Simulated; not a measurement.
# How long does r²SCAN take for Al2H2O2Cl2F2?

Al2H2O2Cl2F2 (SMILES [OH2+][Al-]([F])([F])[O+]=[Al-]([Cl])[Cl]) has 10 atoms, and is taken here as neutral and with spin multiplicity 1. A run at the r²SCAN-D4/def2-SVP level (138 basis functions) finished in 2.9 s, on 2 threads of an Intel Xeon Platinum 8488C (Sapphire Rapids). Every run below took under ten seconds.

Neighbour distances: Al–Cl 2.02 to 2.03 Å, Al–F 1.65 Å, Al–O 1.66 to 1.89 Å, O–H 0.96 Å. Single points, run with an electronic-structure code. Hardware for each run: 2 threads of an Intel Xeon Platinum 8488C (Sapphire Rapids).

| Method | Basis | Energy (hartree) | HOMO–LUMO gap (eV) | Wall time | Notes |
| --- | --- | --- | --- | --- | --- |
| r²SCAN-D4 | def2-SVP (138 functions) | −1756.07800 | 6.70 | 2.9 s | no search from other starts |
| HF | STO-3G (58 functions) | −1732.51198 | – | 0.38 s |  |

No ratio is drawn from the two times, since the runs differ in settings.

The r²SCAN-D4/def2-SVP run was launched with `dft run input.yaml --threads 2 --pin off --max-ram 6090MiB --events-out events.jsonl --progress --plain --runs-dir runs`.

Times are wall-clock times, each measured once on a shared host, where other jobs can slow it. The program was a development build of December 2026, and later builds may differ in speed. Unless noted, its times include a search for a lower state from other starts. Results belong to these settings; their convergence is not shown here.
